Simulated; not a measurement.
The cost of calculations on C4H6O3S

C4H6O3S (SMILES O=CC1OCSCO1) has 14 atoms, and is taken here as neutral and with spin multiplicity 1. A run at the CCSD(T)/def2-SVP level (146 basis functions) took 46 s, on 4 threads of an Arm Neoverse V1.

Neighbour distances: C–S 1.84 Å, C–O 1.21 to 1.41 Å, C–C 1.53 Å, C–H 1.11 to 1.13 Å. Single points, run with an electronic-structure code. Each run used 4 threads of an Arm Neoverse V1.

Method   Basis                       Energy (hartree)  Correlation energy (hartree)  Wall time  Notes
MP2      def2-TZVPP (343 functions)  −778.72024        −1.52084                      13 s       12 frozen orbitals
CCSD(T)  def2-SVP (146 functions)    −777.91640        −1.30585                      46 s       12 frozen orbitals

No cost ratio is given, since the runs differ in settings.

Another geometry was used too. Neighbour distances: C–S 1.83 Å, C–O 1.19 to 1.40 Å, C–C 1.53 Å, C–H 1.09 to 1.11 Å. Single point, run with an electronic-structure code. Settings: def2-SVP (146 functions); no search from other starts. r²SCAN-D4 took 2.3 s on 4 threads of an Arm Neoverse V1. Result: energy −779.21238 hartree.

The CCSD(T)/def2-SVP run was launched with:
    dft run input.yaml --threads 4 --pin off --max-ram 7830MiB --events-out events.jsonl --progress --plain --runs-dir runs

Each time is the wall time of a single run on a host shared with other jobs, which makes it rough. The program was a development build of December 2026, and later builds may differ in speed. Unless noted, its times include a search for a lower state from other starts. Results belong to these settings; their convergence is not shown here.
